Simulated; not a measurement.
# C3H4Si at 6 levels of theory: results, times and hardware

C3H4Si has 8 atoms, and is taken here as neutral and with spin multiplicity 1. A run at the CCSD(T)/def2-TZVPP level (191 basis functions) finished in 55 s, on 2 threads of an Arm Neoverse V1. Every run below took under a minute.

Neighbour distances: Si–C 1.87 to 1.94 Å, C–C 1.32 to 1.34 Å, C–H 1.08 Å, H–H 0.75 Å. No bond of normal length joins C3H2Si and H2, which come within 2.74 Å. Single points, run with an electronic-structure code. Settings: def2-TZVPP (191 functions). Each one ran with 2 threads of an Arm Neoverse V1.

| Method | Energy (hartree) | Correlation energy (hartree) | HOMO–LUMO gap (eV) | Wall time | Notes |
| --- | --- | --- | --- | --- | --- |
| PBE-D4 | −405.79587 | – | – | 2.1 s |  |
| r²SCAN-D4 | −405.99201 | – | – | 4.8 s |  |
| B3LYP-D4 | −406.12231 | – | – | 2.8 s |  |
| PBE0-D4 | −405.82363 | – | 3.87 | 3.0 s |  |
| ωB97M-V | −406.01647 | – | – | 11 s |  |
| CCSD(T) | −405.37759 | −0.66176 | – | 55 s | 8 frozen orbitals |

At the same numerical settings on the same kind of machine, r²SCAN-D4 took about 2.3 times as long as PBE-D4, ωB97M-V about 5.0 times and CCSD(T) about 26 times.

The CCSD(T) run was launched with `dft run in.yaml --threads 2 --pin off --events-out ev --progress --plain --max-ram 4352MiB`.

Each time is the wall time of a single run on a host shared with other jobs, which makes it rough. The program was a development build of December 2026, and later builds may differ in speed. Unless noted, its times include a search for a lower state from other starts. The results hold for the settings shown, and need not be converged.
